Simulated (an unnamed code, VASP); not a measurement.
# RbVF3: results and run times by method

The system is a crystal of composition RbVF3.

Starting cell: 5 atoms, space group Pm-3m, edges of 4.182 Å, angles of 90°, 14.63 Å³ per atom. Relaxations of cell and atoms, run with the unnamed code. Further output: populations. Settings: an 8×8×8 k mesh; spin-polarised.
- PBE (plane waves to 420 eV with PAW): 56 s on 1 thread of an Arm Neoverse V1; relaxed volume 15.18 Å³/atom, gap 0.82 eV, net moment 3.00 μB
- PBEsol (plane waves to 420 eV with PAW): 51 s on 1 thread of an Arm Neoverse V2; relaxed volume 14.31 Å³/atom, gap 0.57 eV, net moment 3.00 μB
- r²SCAN (plane waves to 500 eV with PAW): 71 s on 1 thread of an Arm Neoverse V2; relaxed volume 14.59 Å³/atom, gap 2.06 eV, net moment 3.00 μB

No ratio to PBE is drawn for r²SCAN, since the runs differ in hardware and settings.

Another cell: 5 atoms, space group Pm-3m, edges of 4.143 Å, angles of 90°, 14.22 Å³ per atom. Single point with populations, run with VASP 6.6.1. Settings: plane waves to 520 eV with PAW (F, Rb_sv, V_sv); a 3×3×3 k mesh; spin-polarised. HSE06 result: gap 3.79 eV, pressure 3.8 GPa, net moment 3.00 μB.

Each step of the HSE06 run was launched with `mpirun -np 1 vasp_std > vasp.out`.

Each time is the wall time of a single run on a host shared with other jobs, which makes it rough. The times of the unnamed code are those of a development build of December 2026. With spin, its times can include a search for a lower state. Gaps are read on the k mesh, which can miss the band edges. Some runs may not have reached the lowest state. The results hold for the settings shown, and need not be converged.
